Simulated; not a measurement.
# GaSi30: results and run times by method

The system is a supercell of composition GaSi30 with a charge of +1 per cell. A run at the HSE06 level (31 atoms, 1×1×1 shifted k mesh) took 19 s, on one NVIDIA H100 GPU and 2 threads of an AMD EPYC 7R13 (Zen 3), building on an earlier run. Every run below took under a minute.

Cell: 31 atoms, edges of 9.474 Å, angles of 109.5°, 21.12 Å³ per atom. Single points with forces, computed with an electronic-structure code. Settings: a 1×1×1 shifted k mesh; no spin polarisation. Each run used one NVIDIA H100 GPU and 2 threads of an AMD EPYC 7R13 (Zen 3).
- PBE (plane waves to 550 eV with PAW (an earlier set)): 5.4 s; gap 1.07 eV, largest force 0.031 eV/Å
- r²SCAN (plane waves to 500 eV with PAW (an earlier set)): 7.6 s; gap 1.19 eV, largest force 0.193 eV/Å
- HSE06 (plane waves to 420 eV with PAW (an earlier set); started from an earlier run; also populations and analysis of states): 19 s; largest force 0.116 eV/Å

No ratio to PBE is drawn for r²SCAN or HSE06, since the runs differ in settings. At one k point in this cell, the results of HSE06 may be off.

Each time is the wall time of a single run on a shared host, where other jobs can slow it. Other jobs may have used the GPU too. The times of the program are those of a development build of December 2026. Gaps lie between the cell's highest filled and lowest empty level on the k mesh. The 1×1×1 mesh is coarse, and a denser one would cost more. The results hold for the settings shown, and need not be converged.
